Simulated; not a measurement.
# What PBE and CCSD(T) cost for ZnSiH3

ZnSiH3 (SMILES [SiH3][Zn]) has 5 atoms, and is taken here as neutral and with spin multiplicity 2. A run at the CCSD(T)/def2-TZVPP level (148 basis functions) needed 15 s, on 2 threads of an AMD EPYC 9R45 (Zen 5).

Neighbour distances: Zn–Si 2.51 Å, Si–H 1.49 Å. Single points, run with an electronic-structure code. Settings: def2-TZVPP (148 functions); unrestricted. Each run used 2 threads of an AMD EPYC 9R45 (Zen 5).
- PBE-D4: 0.75 s; energy −2070.23535 hartree
- r²SCAN-D4: 1.6 s; energy −2070.61061 hartree
- B3LYP-D4: 1.0 s; energy −2070.74014 hartree
- PBE0-D4: 1.1 s; energy −2070.28303 hartree
- ωB97M-V: 3.2 s; energy −2070.52101 hartree
- CCSD(T) (14 frozen orbitals): 15 s; energy −2069.07529 hartree, correlation energy −0.61610 hartree

No ratio to PBE-D4 is drawn for the higher levels, because of different settings or searches for a lower state.

The CCSD(T) run was launched with `dft run in.yaml --threads 2 --pin off --events-out ev --progress --plain --max-ram 4352MiB`.

Times are wall-clock times, each measured once on a host shared with other jobs, which makes it rough. The program was a development build of December 2026, and later builds may differ in speed. Unless noted, its times include a search for a lower state from other starts. Results belong to these settings; their convergence is not shown here.
